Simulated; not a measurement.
# Timings for C4H9ClOSi: r²SCAN and PBE0

C4H9ClOSi (SMILES C=CO[SiH](Cl)CC) has 16 atoms, and is taken here as neutral and with spin multiplicity 3, which need not be its ground state. A run at the PBE0/def2-SVPD level (226 basis functions) finished in 9.9 s, on 4 threads of an Arm Neoverse V2. Every run below took under a minute.

Neighbour distances include: Si–Cl 2.09 Å, Si–O 1.68 Å, Si–C 1.87 Å, C–O 1.37 Å. Single point, computed with an electronic-structure code. Settings: def2-SVPD (226 functions); unrestricted. PBE0 took 9.9 s on 4 threads of an Arm Neoverse V2. Result: energy −981.75375 hartree.

Another geometry was used too. Neighbour distances include: Si–Cl 2.02 Å, Si–O 1.63 Å, Si–C 1.89 Å, C–O 1.35 Å. Single point, computed with an electronic-structure code. Settings: def2-SVP (151 functions); unrestricted; no search from other starts. r²SCAN-D4 took 4.2 s on 4 threads of an Arm Neoverse V2. Result: energy −982.07775 hartree.

The PBE0/def2-SVPD run was launched with `dft run input.yaml --threads 4 --pin off --max-ram 7830MiB --events-out events.jsonl --progress --plain --runs-dir runs`.

Each time is the wall time of a single run on a shared host, where other jobs can slow it. The program was a development build of December 2026, and later builds may differ in speed. Unless noted, its times include a search for a lower state from other starts. The results hold for the settings shown, and need not be converged.
